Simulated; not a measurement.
# How long does B97 take for BSiNH4O?

BSiNH4O has 8 atoms, and is taken here with a charge of −1 and with spin multiplicity 2. A run at the B97/6-31++G** level (100 basis functions) took 19 s, on 2 threads of an AMD EPYC 7B13 (Zen 3). Every run below took under a minute.

Neighbour distances include: Si–O 1.64 Å, Si–N 1.74 Å, B–Si 1.91 Å, B–N 1.39 Å. Single points, computed with an electronic-structure code. Settings: restricted open-shell. Each run used 2 threads of an AMD EPYC 7B13 (Zen 3).

| Method | Basis | Energy (hartree) | Wall time | Notes |
| --- | --- | --- | --- | --- |
| SVWN5 | aug-cc-pVDZ (132 functions) | −444.33143 | 12 s |  |
| wPBEh | pcseg-2 (180 functions) | −446.53558 | 36 s | also forces |

No ratio is drawn from the two times, since the runs differ in settings.

Another geometry was used too. Neighbour distances include: Si–O 1.67 Å, Si–N 1.71 Å, B–Si 1.90 Å, B–N 1.48 Å. The geometry need not be a minimum. Single point with forces, run with an electronic-structure code. Settings: 6-31++G** (100 functions); unrestricted; density fitting. B97 took 19 s on 2 threads of an AMD EPYC 7B13 (Zen 3). Result: energy −446.64098 hartree.

The B97/6-31++G** run was launched with `dft run in.yaml --threads 2 --pin off --events-out ev --progress --plain --max-ram 4352MiB`.

Times are wall-clock times, each measured once on a host shared with other jobs, which makes it rough. The times of the program are those of a development build of December 2026. Unless noted, its times include a search for a lower state from other starts. Results belong to these settings; their convergence is not shown here.
